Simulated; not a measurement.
# N2: results and run times by method

The system is a periodic cell of composition N2. A run at the HSE06 level (2 atoms, 1×1×1 k mesh) needed 11 s, on 2 threads of an Intel Xeon at 2.6 GHz (Ice Lake). Every run below took under five minutes.

Cell: 2 atoms, edges of 10.000, 10.500 and 11.000 Å, angles of 90°. Single points with forces and stress, computed with an electronic-structure code. Settings: a 1×1×1 k mesh; no spin polarisation.

| Method | Basis | Gap (eV) | Largest force (eV/Å) | Wall time | Hardware |
| --- | --- | --- | --- | --- | --- |
| PBEsol | PAW (an earlier set), 420 eV | 8.24 | 0.003 | 5.0 s | 2 threads, Intel Xeon at 2.3 GHz |
| r²SCAN | PAW, 500 eV | 9.02 | 1.016 | 10 s | 2 threads, Intel Xeon at 2.3 GHz |
| HSE06 | PAW (an earlier set), 420 eV | 10.73 | 1.633 | 11 s | 2 threads, Intel Xeon at 2.6 GHz (Ice Lake) |

No ratio to PBEsol is drawn for r²SCAN or HSE06, since the runs differ in hardware or settings. The gap is 2.49 eV wider with HSE06 than with PBEsol.

The starting cell is the same as above. Relaxations of the atoms, computed with an electronic-structure code. Further output: fields on a grid. Settings: a 1×1×1 k mesh; no spin polarisation.

| Method | Basis | Gap (eV) | Wall time | Hardware |
| --- | --- | --- | --- | --- |
| PBE | PAW (an earlier set), 420 eV | 8.24 | 10 s | 2 threads, Intel Xeon at 2.3 GHz |
| r²SCAN | PAW (an earlier set), 500 eV | 9.11 | 2.4 min | 2 threads, Intel Xeon at 2.6 GHz (Ice Lake) |

No cost ratio is given, since the runs differ in hardware and settings.

The HSE06 run was launched with `dft run input.yaml --threads 2 --pin off --max-ram 6144MiB --backend cpu --events-out ev --progress --plain --runs-dir out`.

Times are wall-clock times, each measured once on a shared host, where other jobs can slow it. The program was a development build of December 2026, and later builds may differ in speed. Gaps lie between the cell's highest filled and lowest empty level on the k mesh. The results hold for the settings shown, and need not be converged.
